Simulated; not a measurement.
# The cost of calculations on GaH2SeCl3

GaH2SeCl3 (SMILES [Cl][Ga-]([Cl])([Cl])[SeH2+]) has 7 atoms, and is taken here as neutral and with spin multiplicity 3, which need not be its ground state. A run at the PBE0/def2-SVPD level (176 basis functions) finished in 2.9 min, on 2 threads of an Intel Xeon at 2.5 GHz (Skylake/Cascade Lake). Every run below took under five minutes.

Neighbour distances: Ga–Se 2.63 Å, Ga–Cl 2.15 to 2.16 Å, Se–H 1.47 Å. Single point, run with an electronic-structure code. Settings: def2-SVPD (176 functions); unrestricted. PBE0 took 2.9 min on 2 threads of an Intel Xeon at 2.5 GHz (Skylake/Cascade Lake). Result: energy −5706.24475 hartree.

Another geometry was used too. Neighbour distances: Ga–Se 2.64 Å, Ga–Cl 2.15 to 2.16 Å, Se–H 1.47 Å. Single point, run with an electronic-structure code. Settings: def2-SVP (128 functions); unrestricted; no search from other starts. r²SCAN-D4 took 14 s on 2 threads of an Intel Xeon at 2.5 GHz (Skylake/Cascade Lake). Result: energy −5707.12652 hartree.

The PBE0/def2-SVPD run was launched with `dft run input.yaml --threads 2 --pin off --max-ram 6090MiB --events-out events.jsonl --progress --plain --runs-dir runs`.

Times are wall-clock times, each measured once on a shared host, where other jobs can slow it. The times of the program are those of a development build of December 2026. Unless noted, its times include a search for a lower state from other starts. The results hold for the settings shown, and need not be converged.
